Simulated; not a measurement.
FeC63: results and run times by method

The system is a supercell of composition FeC63 with a charge of −1 per cell. A run at the HSE06 level (64 atoms, 1×1×1 shifted k mesh) took 2.1 min, on 7 threads of an Arm Neoverse V2. Every run below took under five minutes.

Cell: 64 atoms, edges of 7.108 Å, angles of 90°, 5.61 Å³ per atom. Single points with forces, populations and analysis of states, computed with an electronic-structure code. Settings: a 1×1×1 shifted k mesh; spin-polarised; symmetry off. Each one ran with 7 threads of an Arm Neoverse V2.

Method  Basis        Gap (eV)  Largest force (eV/Å)  Net moment (μB)  Wall time
r²SCAN  PAW, 500 eV  1.22      0.285                 1.00             36 s
HSE06   PAW, 420 eV  –         0.397                 –                2.1 min

No ratio is drawn from the two times, since the runs differ in settings. At one k point in this cell, the results of HSE06 may be off.

The HSE06 run was launched with:
    dft run in.yaml --threads 7 --pin off --max-ram 13300MiB --runs-dir r --events-out ev --progress --plain

Each time is the wall time of a single run on a host shared with other jobs, which makes it rough. The program was a development build of December 2026, and later builds may differ in speed. With spin, its times can include a search for a lower state. Gaps lie between the cell's highest filled and lowest empty level on the k mesh. The 1×1×1 mesh is coarse, and a denser one would cost more. The results hold for the settings shown, and need not be converged.
